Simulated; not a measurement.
# How long does CCSD(T) take for CH3BN2O?

CH3BN2O (SMILES NB1N=C1O) has 8 atoms, and is taken here as neutral and with spin multiplicity 1. A run at the CCSD(T)/def2-TZVPP level (197 basis functions) took 87 s, on 2 threads of an Arm Neoverse V1. Every run below took under five minutes.

Neighbour distances include: C–O 1.31 Å, C–N 1.29 Å, B–N 1.38 to 1.44 Å, B–C 1.45 Å. Single points, run with an electronic-structure code. Each run used 2 threads of an Arm Neoverse V1.

| Method | Basis | Energy (hartree) | Correlation energy (hartree) | HOMO–LUMO gap (eV) | Dipole (D) | Wall time | Notes |
| --- | --- | --- | --- | --- | --- | --- | --- |
| LDA | def2-TZVPP (197 functions) | −247.56300 | – | 4.93 | – | 1.2 s |  |
| revPBE-D4 | def2-TZVPP (197 functions) | −249.55521 | – | 5.07 | – | 2.1 s |  |
| B97M-V | def2-TZVPP (197 functions) | −249.58256 | – | 5.77 | – | 9.0 s |  |
| r²SCAN-D4 | def2-TZVPP (197 functions) | −249.47547 | – | 5.53 | 1.54 | 4.6 s | also forces |
| CAM-B3LYP-D4 | def2-TZVPP (197 functions) | −249.50687 | – | 10.08 | – | 3.3 s |  |
| HSE06-D4 | def2-TZVPP (197 functions) | −249.31632 | – | 6.80 | – | 3.0 s |  |
| PBE0-D4 | def2-TZVPP (197 functions) | −249.32899 | – | 7.60 | – | 2.7 s |  |
| PBE-QIDH | def2-TZVPP (197 functions) | −249.28303 | – | – | – | 5.5 s | 5 frozen orbitals |
| MP2 | def2-QZVPP (375 functions) | −249.13746 | −0.94216 | – | – | 18 s | 5 frozen orbitals |
| RPA@PBE | def2-TZVPP (197 functions) | −249.49390 | −1.36127 | – | – | 5.5 s | 5 frozen orbitals |
| CCSD(T) | def2-TZVPP (197 functions) | −249.11536 | −0.93141 | – | – | 87 s | 5 frozen orbitals |

On like hardware and at like settings, PBE-QIDH/def2-TZVPP took about 4.4 times as long as LDA/def2-TZVPP, RPA@PBE/def2-TZVPP about 4.4 times and CCSD(T)/def2-TZVPP about 69 times. No ratio to LDA/def2-TZVPP is drawn for r²SCAN-D4/def2-TZVPP or MP2/def2-QZVPP, since the runs differ in settings.

The CCSD(T)/def2-TZVPP run was launched with `dft run in.yaml --threads 2 --pin off --events-out ev --progress --plain --max-ram 4352MiB`.

Each time is the wall time of a single run on a shared host, where other jobs can slow it. The program was a development build of December 2026, and later builds may differ in speed. Unless noted, its times include a search for a lower state from other starts. The results hold for the settings shown, and need not be converged.
